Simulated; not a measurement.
What HF and r²SCAN cost for C2H7Sn

C2H7Sn has 10 atoms, and is taken here with a charge of −1 and with spin multiplicity 1. A run at the r²SCAN-D4/def2-SVPD level (128 basis functions) needed 2.7 s, on 2 threads of an Arm Neoverse V1. Every run below took under ten seconds.

Neighbour distances: C–C 1.32 Å, C–H 1.08 Å. No bond of normal length joins its 5 pieces, which come within 2.34 Å. Single points, run with an electronic-structure code. Each one ran with 2 threads of an Arm Neoverse V1.

Method     Basis                      Energy (hartree)  Wall time  Notes
r²SCAN-D4  def2-SVPD (128 functions)  −294.51290        2.7 s      no search from other starts; core potential
HF         STO-3G (44 functions)      −6041.51762       0.56 s

No cost ratio is given, since the runs differ in settings.

The r²SCAN-D4/def2-SVPD run was launched with:
    dft run input.yaml --threads 2 --pin off --max-ram 4350MiB --events-out events.jsonl --progress --plain --runs-dir runs

Times are wall-clock times, each measured once on a host shared with other jobs, which makes it rough. The times of the program are those of a development build of December 2026. Unless noted, its times include a search for a lower state from other starts. The results hold for the settings shown, and need not be converged.
